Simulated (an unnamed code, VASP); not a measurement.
# The cost of calculations on SrAlGeH

The system is a crystal of composition SrAlGeH. A run at the G₀W₀@PBE level (4 atoms, 6×6×4 k mesh) needed 6.3 min in the unnamed code, on 2 threads of an Arm Neoverse V2.

Cell: 4 atoms, space group P3m1, edges of 4.241, 4.241 and 4.983 Å, angles of 90°, 90° and 120°, 19.41 Å³ per atom. Single points, run with the unnamed code. Settings: no spin polarisation.

| Method | Basis | k mesh | Gap (eV) | Pressure (GPa) | Largest force (eV/Å) | Wall time | Hardware | Notes |
| --- | --- | --- | --- | --- | --- | --- | --- | --- |
| PBE | PAW, 420 eV | 12×12×6 | 0.74 | 0.9 | 0.136 | 10 s | 2 threads, Arm Neoverse V2 | also forces, stress and bands on a path |
| r²SCAN | PAW, 500 eV | 6×6×4 | 1.03 | 0.0 | 0.006 | 5.7 s | 2 threads, Arm Neoverse V1 | also forces and stress |
| HSE06 | PAW, 420 eV | 6×6×4 | 1.23 | 0.1 | 0.060 | 88 s | 2 threads, Arm Neoverse V2 | also forces, stress and bands on a path |
| PBE0 | PAW, 420 eV | 6×6×4 | 1.85 | 0.0 | 0.064 | 88 s | 2 threads, Arm Neoverse V2 | also forces, stress and bands on a path |
| G₀W₀@PBE | PAW, 420 eV | 6×6×4 | 1.25 | – | – | 6.3 min | 2 threads, Arm Neoverse V2 | 231 empty bands; screening to 120 eV; contour deformation |
| G₀W₀@r²SCAN | PAW, 500 eV | 6×6×4 | 1.42 | – | – | 10 min | 2 threads, Intel Xeon Platinum 8375C (Ice Lake) | 291 empty bands; screening to 140 eV; contour deformation |

No ratio to PBE is drawn for the higher levels, since the runs differ in hardware or settings. The 1.25 eV of G₀W₀@PBE is a quasiparticle gap; its starting point has 0.75 eV.

Starting cell: 4 atoms, space group P3m1, edges of 4.266, 4.266 and 4.967 Å, angles of 90°, 90° and 120°, 19.57 Å³ per atom. Relaxations of cell and atoms, run with VASP 6.6.1. Settings: no spin polarisation. Hardware for each run: 1 MPI rank on an AMD EPYC (Zen 5).

| Method | Basis | k mesh | Relaxed volume (Å³/atom) | Gap (eV) |
| --- | --- | --- | --- | --- |
| LDA | PAW (Al, Ge_d, H, Sr_sv), 500 eV | 9×9×6 | 18.12 | 0.47 |
| r²SCAN | PAW (Al, Ge_d, H, Sr_sv), 550 eV | 8×8×6 | 19.43 | 1.02 |

r²SCAN includes a first relaxation with PBE.

The G₀W₀@PBE run was launched with `dft run input.yaml --threads 2 --pin off --max-ram 2211MiB --backend cpu --events-out ev --progress --plain --runs-dir out`.

Each time is the wall time of a single run on a host shared with other jobs, which makes it rough. The unnamed code was a development build of December 2026, and later builds may differ in speed. Gaps are read on the k mesh, which can miss the band edges. The results hold for the settings shown, and need not be converged.
